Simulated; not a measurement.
# What HF and r²SCAN cost for C4H10B2O

C4H10B2O (SMILES BC1(B)CCOC1) has 17 atoms, and is taken here as neutral and with spin multiplicity 1. A run at the r²SCAN-D4/def2-SVP level (148 basis functions) needed 8.4 s, on 2 threads of an Intel Xeon at 2.5 GHz (Skylake/Cascade Lake).

Neighbour distances include: C–O 1.42 Å, C–C 1.53 to 1.54 Å, B–C 1.57 to 1.58 Å, C–H 1.09 to 1.10 Å. Single points, run with an electronic-structure code. Each one ran with 2 threads of an Intel Xeon at 2.5 GHz (Skylake/Cascade Lake).

| Method | Basis | Energy (hartree) | HOMO–LUMO gap (eV) | Wall time | Notes |
| --- | --- | --- | --- | --- | --- |
| r²SCAN-D4 | def2-SVP (148 functions) | −282.90739 | 2.48 | 8.4 s | no search from other starts |
| HF | STO-3G (45 functions) | −278.02520 | – | 1.4 s |  |

No cost ratio is given, since the runs differ in settings.

The r²SCAN-D4/def2-SVP run was launched with `dft run input.yaml --threads 2 --pin off --max-ram 5220MiB --events-out events.jsonl --progress --plain --runs-dir runs`.

Each time is the wall time of a single run on a shared host, where other jobs can slow it. The program was a development build of December 2026, and later builds may differ in speed. Unless noted, its times include a search for a lower state from other starts. Results belong to these settings; their convergence is not shown here.
